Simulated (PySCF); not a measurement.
# How long does WP04 take for C6H15ClSi2?

C6H15ClSi2 (SMILES C[Si]1(C)CC[SiH](Cl)CC1) has 24 atoms, and is taken here as neutral and with spin multiplicity 1. An NMR calculation at the WP04/pcSseg-1 level (249 basis functions) needed 2.2 min in PySCF, on 1 thread of an AMD EPYC 7R43 (Zen 3). Every run below took under five minutes.

Neighbour distances include: Si–Cl 2.03 Å, Si–C 1.90 to 1.91 Å, C–C 1.53 Å, Si–H 1.47 Å. NMR calculations, computed with PySCF 2.14.0 (with in-house routines). Settings: pcSseg-1 (249 functions); density fitting. Each one ran with 1 thread of an AMD EPYC 7R43 (Zen 3).
- PW91 (continuum solvent, tetrahydrofuran): 56 s; mean C shielding 172.6 ppm, mean H shielding 30.62 ppm, HOMO–LUMO gap 5.99 eV
- WP04 (continuum solvent, water; also field gradients and fields on a grid): 2.2 min; mean C shielding 166.5 ppm, mean H shielding 31.13 ppm, HOMO–LUMO gap 7.72 eV

No cost ratio is given, since the runs differ in settings.

Times are wall-clock times, each measured once on a host shared with other jobs, which makes it rough. Results belong to these settings; their convergence is not shown here.
